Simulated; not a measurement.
# The cost of calculations on CH6OSeSn

CH6OSeSn (SMILES O[CH]([SeH])[SnH3]) has 10 atoms, and is taken here as neutral and with spin multiplicity 1. A run at the CCSD(T)/def2-TZVPP level (244 basis functions) finished in 3.3 min, on 4 threads of an Intel Xeon Platinum 8375C (Ice Lake).

Neighbour distances include: Sn–C 2.17 Å, C–Se 1.97 Å, C–O 1.40 Å, Sn–H 1.70 to 1.71 Å. Single points, run with an electronic-structure code. Settings: core potential. Each run used 4 threads of an Intel Xeon Platinum 8375C (Ice Lake).

| Method | Basis | Energy (hartree) | Correlation energy (hartree) | HOMO–LUMO gap (eV) | Dipole (D) | Wall time | Notes |
| --- | --- | --- | --- | --- | --- | --- | --- |
| LDA | def2-TZVPP (244 functions) | −2728.10255 | – | 4.48 | – | 1.7 s |  |
| BLYP-D4 | def2-TZVPP (244 functions) | −2732.75238 | – | 4.45 | – | 2.1 s |  |
| B97M-V | def2-TZVPP (244 functions) | −2732.33863 | – | 5.03 | – | 8.5 s |  |
| r²SCAN-D4 | def2-TZVPP (244 functions) | −2732.80343 | – | 5.08 | 1.72 | 4.1 s | also forces |
| HSE06-D4 | def2-TZVPP (244 functions) | −2732.38758 | – | 5.74 | – | 3.8 s |  |
| PBE0-D4 | def2-TZVPP (244 functions) | −2732.39279 | – | 6.51 | – | 4.1 s |  |
| r²SCANh-D4 | def2-TZVPP (244 functions) | −2732.78214 | – | 5.80 | – | 4.7 s |  |
| B2PLYP | def2-TZVPP (244 functions) | −2732.11479 | – | – | – | 6.0 s | 15 frozen orbitals |
| MP2 | def2-QZVPP (465 functions) | −2731.04549 | −1.57765 | – | – | 22 s | 15 frozen orbitals |
| RPA@PBE | def2-TZVPP (244 functions) | −2730.93278 | −1.58513 | – | – | 6.0 s | 15 frozen orbitals |
| CCSD(T) | def2-TZVPP (244 functions) | −2730.50585 | −1.09275 | – | – | 3.3 min | 15 frozen orbitals |

On like hardware and at like settings, B2PLYP/def2-TZVPP took about 3.6 times as long as LDA/def2-TZVPP, RPA@PBE/def2-TZVPP about 3.6 times and CCSD(T)/def2-TZVPP about 120 times. No ratio to LDA/def2-TZVPP is drawn for r²SCAN-D4/def2-TZVPP or MP2/def2-QZVPP, since the runs differ in settings.

The CCSD(T)/def2-TZVPP run was launched with `dft run in.yaml --threads 4 --pin off --events-out ev --progress --plain --max-ram 10444MiB`.

Each time is the wall time of a single run on a host shared with other jobs, which makes it rough. The program was a development build of December 2026, and later builds may differ in speed. Unless noted, its times include a search for a lower state from other starts. Results belong to these settings; their convergence is not shown here.
